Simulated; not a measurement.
# C3H3K: results and run times by method

C3H3K has 7 atoms, and is taken here as neutral and with spin multiplicity 1. A run at the r²SCAN-D4/def2-SVP level (81 basis functions) needed 2.6 s, on 1 thread of an Arm Neoverse V1.

Neighbour distances: K–C 2.73 to 3.25 Å, C–C 1.21 to 1.41 Å, C–H 1.05 to 1.09 Å. Single points, computed with an electronic-structure code. Hardware for each run: 1 thread of an Arm Neoverse V1.

| Method | Basis | Energy (hartree) | Wall time | Notes |
| --- | --- | --- | --- | --- |
| r²SCAN-D4 | def2-SVP (81 functions) | −715.67960 | 2.6 s | no search from other starts |
| HF | STO-3G (31 functions) | −706.90168 | 0.18 s |  |

No ratio is drawn from the two times, since the runs differ in settings.

The r²SCAN-D4/def2-SVP run was launched with `dft run input.yaml --threads 1 --pin off --max-ram 2610MiB --events-out events.jsonl --progress --plain --runs-dir runs`.

Each time is the wall time of a single run on a shared host, where other jobs can slow it. The times of the program are those of a development build of December 2026. Unless noted, its times include a search for a lower state from other starts. The results hold for the settings shown, and need not be converged.
